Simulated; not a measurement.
# CH4AlFSi: results and run times by method

CH4AlFSi has 8 atoms, and is taken here as neutral and with spin multiplicity 1. A run at the CCSD(T)/def2-TZVPP level (202 basis functions) finished in 17 s, on 2 threads of an AMD EPYC 9R45 (Zen 5). Every run below took under a minute.

Neighbour distances include: Si–F 1.59 Å, Si–C 1.69 Å, Al–C 1.90 Å, Si–H 1.47 Å. Single points, run with an electronic-structure code. Settings: def2-TZVPP (202 functions). Each one ran with 2 threads of an AMD EPYC 9R45 (Zen 5).

| Method | Energy (hartree) | Correlation energy (hartree) | HOMO–LUMO gap (eV) | Wall time | Notes |
| --- | --- | --- | --- | --- | --- |
| PBE-D4 | −671.92540 | – | – | 0.85 s |  |
| r²SCAN-D4 | −672.24302 | – | – | 1.4 s |  |
| B3LYP-D4 | −672.42049 | – | – | 1.1 s |  |
| PBE0-D4 | −671.97994 | – | 5.71 | 1.2 s |  |
| ωB97M-V | −672.27709 | – | – | 3.1 s |  |
| CCSD(T) | −671.24016 | −0.66610 | – | 17 s | 12 frozen orbitals |

With matching settings and hardware, ωB97M-V took about 2.2 times as long as r²SCAN-D4, and CCSD(T) about 12 times.

The CCSD(T) run was launched with `dft run in.yaml --threads 2 --pin off --events-out ev --progress --plain --max-ram 4352MiB`.

Each time is the wall time of a single run on a shared host, where other jobs can slow it. The program was a development build of December 2026, and later builds may differ in speed. Unless noted, its times include a search for a lower state from other starts. Results belong to these settings; their convergence is not shown here.
